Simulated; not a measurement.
How long does HSE06 take for Si24PO46?

The system is a supercell of composition Si24PO46. A run at the HSE06 level (71 atoms, 1×1×1 shifted k mesh) finished in 9.3 min, on 7 threads of an Arm Neoverse V2. Every run below took under ten minutes.

Starting cell: 71 atoms, edges of 9.902, 9.902 and 10.886 Å, angles of 90°, 90° and 120°, 13.02 Å³ per atom. Relaxation of the atoms, computed with an electronic-structure code. Further output: populations. Settings: plane waves to 420 eV with PAW; a 1×1×1 shifted k mesh; spin-polarised; symmetry off. PBEsol took 2.8 min on 7 threads of an Arm Neoverse V2. Result: gap 1.21 eV, net moment 1.00 μB.

Cell: 71 atoms, edges of 9.902, 9.902 and 10.886 Å, angles of 90°, 90° and 120°, 13.02 Å³ per atom. Its atoms' positions may differ from those above. Single point with forces, populations and analysis of states, run with an electronic-structure code. Settings: plane waves to 420 eV with PAW; a 1×1×1 shifted k mesh; spin-polarised; symmetry off. HSE06 took 9.3 min on 7 threads of an Arm Neoverse V2. Result: gap 2.77 eV, largest force 0.396 eV/Å, net moment 1.00 μB.

The HSE06 run was launched with:
    dft run in.yaml --threads 7 --pin off --max-ram 26600MiB --runs-dir r --events-out ev --progress --plain

Each time is the wall time of a single run on a shared host, where other jobs can slow it. The times of the program are those of a development build of December 2026. With spin, its times can include a search for a lower state. Gaps lie between the cell's highest filled and lowest empty level on the k mesh. The 1×1×1 mesh is coarse, and a denser one would cost more. The results hold for the settings shown, and need not be converged.
